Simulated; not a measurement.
# Timings for InGeSiH4: HF and r²SCAN

InGeSiH4 has 7 atoms, and is taken here with a charge of +1 and with spin multiplicity 1. A run at the r²SCAN-D4/def2-SVP level (96 basis functions) finished in 1.4 s, on 2 threads of an Intel Xeon Platinum 8488C (Sapphire Rapids). Every run below took under ten seconds.

Neighbour distances: Ge–Si 2.41 Å, Ge–H 1.51 to 1.55 Å, Si–H 1.49 Å. No bond of normal length joins GeSiH4 and In, which come within 2.85 Å. Single points, computed with an electronic-structure code. Hardware for each run: 2 threads of an Intel Xeon Platinum 8488C (Sapphire Rapids).

| Method | Basis | Energy (hartree) | HOMO–LUMO gap (eV) | Wall time | Notes |
| --- | --- | --- | --- | --- | --- |
| r²SCAN-D4 | def2-SVP (96 functions) | −2558.41830 | 2.03 | 1.4 s | no search from other starts; core potential |
| HF | STO-3G (58 functions) | −8022.35484 | – | 0.55 s |  |

No cost ratio is given, since the runs differ in settings.

The r²SCAN-D4/def2-SVP run was launched with `dft run input.yaml --threads 2 --pin off --max-ram 4350MiB --events-out events.jsonl --progress --plain --runs-dir runs`.

Times are wall-clock times, each measured once on a shared host, where other jobs can slow it. The program was a development build of December 2026, and later builds may differ in speed. Unless noted, its times include a search for a lower state from other starts. The results hold for the settings shown, and need not be converged.
